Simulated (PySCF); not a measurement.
# Timings for C3H8BF3O2Si: KT3 and PBE0

C3H8BF3O2Si (SMILES COB(OC)[SiH2]C(F)(F)F) has 18 atoms, and is taken here as neutral and with spin multiplicity 1. An NMR calculation at the PBE0/pcSseg-1 level (217 basis functions) finished in 83 s in PySCF, on 1 thread of an Arm Neoverse N1.

Neighbour distances include: Si–C 1.94 Å, B–Si 2.04 Å, C–F 1.34 Å, C–O 1.40 to 1.41 Å. NMR calculations, run with PySCF 2.14.0 (with in-house routines). Settings: pcSseg-1 (217 functions); density fitting. Hardware for each run: 1 thread of an Arm Neoverse N1.

| Method | Mean C shielding (ppm) | Mean H shielding (ppm) | HOMO–LUMO gap (eV) | Wall time | Notes |
| --- | --- | --- | --- | --- | --- |
| KT3 | 102.3 | 27.55 | 5.94 | 90 s |  |
| PBE0 | 103.0 | 27.38 | 8.08 | 83 s | continuum solvent, chloroform; also field gradients |

No cost ratio is given, since the runs differ in settings.

Times are wall-clock times, each measured once on a shared host, where other jobs can slow it. The results hold for the settings shown, and need not be converged.
